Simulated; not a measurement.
# Timings for YAlGe: PBE, r²SCAN and more

The system is a crystal of composition YAlGe. A relaxation of cell and atoms at the r²SCAN level (6 atoms, 7×7×5 k mesh) needed 67 s, on 2 threads of an Arm Neoverse V1. Every run below took under five minutes.

Starting cell: 6 atoms, space group Cmcm, edges of 5.599, 5.599 and 5.765 Å, angles of 90°, 90° and 137.6°, 20.31 Å³ per atom. Relaxations of cell and atoms, run with an electronic-structure code. Settings: a 7×7×5 k mesh; no spin polarisation. Each run used 2 threads of an Arm Neoverse V1.

| Method | Basis | Relaxed volume (Å³/atom) | Gap (eV) | Wall time |
| --- | --- | --- | --- | --- |
| PBE | PAW (an earlier set), 420 eV | 20.53 | none | 30 s |
| PBEsol | PAW (an earlier set), 420 eV | 19.83 | none | 40 s |
| r²SCAN | PAW (an earlier set), 500 eV | 20.27 | none | 67 s |

No ratio to PBE is drawn for r²SCAN, since the runs differ in settings.

The r²SCAN run was launched with `dft run input.yaml --threads 2 --pin off --max-ram 5632MiB --backend cpu --events-out ev --progress --plain --runs-dir out`.

Times are wall-clock times, each measured once on a shared host, where other jobs can slow it. The program was a development build of December 2026, and later builds may differ in speed. The results hold for the settings shown, and need not be converged.
